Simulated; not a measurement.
What PBEsol and r²SCAN cost for Zn2Ge

The system is a crystal of composition Zn2Ge. A relaxation of cell and atoms at the r²SCAN level (6 atoms, 12×12×8 k mesh) needed 4.7 min, on 1 thread of an Intel Xeon Platinum 8259CL (Cascade Lake). Every run below took under five minutes.

Starting cell: 6 atoms, space group P6_3/mmc, edges of 4.659, 4.659 and 5.252 Å, angles of 90°, 90° and 120°, 16.46 Å³ per atom. Relaxation of cell and atoms, computed with an electronic-structure code. Settings: plane waves to 500 eV with PAW; a 12×12×8 k mesh; no spin polarisation. r²SCAN took 4.7 min on 1 thread of an Intel Xeon Platinum 8259CL (Cascade Lake). Result: relaxed volume 16.49 Å³/atom, no gap.

Starting cell: 6 atoms, space group P6_3/mmc, edges of 3.943, 3.943 and 4.978 Å, angles of 90°, 90° and 120°, 11.17 Å³ per atom. Relaxation of cell and atoms, run with an electronic-structure code. Settings: plane waves to 420 eV with PAW; a 6×6×4 k mesh; no spin polarisation. PBEsol took 86 s on 1 thread of an Intel Xeon Platinum 8488C (Sapphire Rapids). Result: relaxed volume 16.24 Å³/atom, no gap.

The r²SCAN run was launched with:
    dft run input.yaml --threads 1 --pin off --max-ram 2560MiB --backend cpu --events-out ev --progress --plain --runs-dir out

Each time is the wall time of a single run on a shared host, where other jobs can slow it. The program was a development build of December 2026, and later builds may differ in speed. Results belong to these settings; their convergence is not shown here.
